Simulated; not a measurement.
# Timings for C3H10AlO: r²SCAN, CCSD(T) and more

C3H10AlO (SMILES C[CH2][Al]([CH3])[OH2+]) has 15 atoms, and is taken here with a charge of +1 and with spin multiplicity 1. A run at the CCSD(T)/def2-SVP level (124 basis functions) needed 17 s, on 2 threads of an Arm Neoverse V1. Every run below took under a minute.

Neighbour distances include: Al–O 1.94 Å, Al–C 1.94 to 1.95 Å, C–C 1.55 Å, O–H 0.98 Å. Single points, run with an electronic-structure code. Hardware for each run: 2 threads of an Arm Neoverse V1.
- PBE0 (def2-SVPD, 187 functions; also forces): 7.2 s; energy −437.24026 hartree, HOMO–LUMO gap 7.07 eV
- MP2 (def2-TZVPP, 306 functions; 9 frozen orbitals): 8.4 s; energy −436.96720 hartree, correlation energy −0.85125 hartree
- CCSD(T) (def2-SVP, 124 functions; 9 frozen orbitals): 17 s; energy −436.57450 hartree, correlation energy −0.76662 hartree

No ratio to PBE0/def2-SVPD is drawn for MP2/def2-TZVPP or CCSD(T)/def2-SVP, since the runs differ in settings.

Another geometry was used too. Neighbour distances include: Al–O 1.88 Å, Al–C 1.97 to 1.99 Å, C–C 1.55 Å, O–H 0.97 Å. Single point, run with an electronic-structure code. Settings: def2-SVP (124 functions); no search from other starts. r²SCAN-D4 took 2.5 s on 2 threads of an Arm Neoverse V1. Result: energy −437.42215 hartree.

The CCSD(T)/def2-SVP run was launched with `dft run input.yaml --threads 2 --pin off --max-ram 4350MiB --events-out events.jsonl --progress --plain --runs-dir runs`.

Times are wall-clock times, each measured once on a host shared with other jobs, which makes it rough. The program was a development build of December 2026, and later builds may differ in speed. Unless noted, its times include a search for a lower state from other starts. Results belong to these settings; their convergence is not shown here.
